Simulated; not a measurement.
# The cost of calculations on Hf7BO16

The system is a supercell of composition Hf7BO16 with a charge of +1 per cell. A run at the HSE06 level (24 atoms, 1×1×1 shifted k mesh) needed 46 s, on one NVIDIA H100 GPU and 2 threads of an AMD EPYC 7R13 (Zen 3), building on an earlier run. Every run below took under a minute.

Cell: 24 atoms, edges of 7.192, 7.352 and 7.330 Å, angles of 58.7°, 60.8° and 60.5°, 11.41 Å³ per atom. Single points with forces, run with an electronic-structure code. Settings: a 1×1×1 shifted k mesh; no spin polarisation. Each run used one NVIDIA H100 GPU and 2 threads of an AMD EPYC 7R13 (Zen 3).

| Method | Basis | Gap (eV) | Largest force (eV/Å) | Wall time | Notes |
| --- | --- | --- | --- | --- | --- |
| PBE | PAW (an earlier set), 550 eV | 0.14 | 0.011 | 18 s |  |
| r²SCAN | PAW (an earlier set), 500 eV | 0.17 | 0.197 | 32 s |  |
| HSE06 | PAW (an earlier set), 420 eV | 0.70 | 0.508 | 46 s | started from an earlier run; also populations and analysis of states |

No ratio to PBE is drawn for r²SCAN or HSE06, since the runs differ in settings. At one k point in this cell, the results of HSE06 may be off.

Times are wall-clock times, each measured once on a host shared with other jobs, which makes it rough. Other jobs may have used the GPU too. The program was a development build of December 2026, and later builds may differ in speed. Gaps lie between the cell's highest filled and lowest empty level on the k mesh. The 1×1×1 mesh is coarse, and a denser one would cost more. The results hold for the settings shown, and need not be converged.
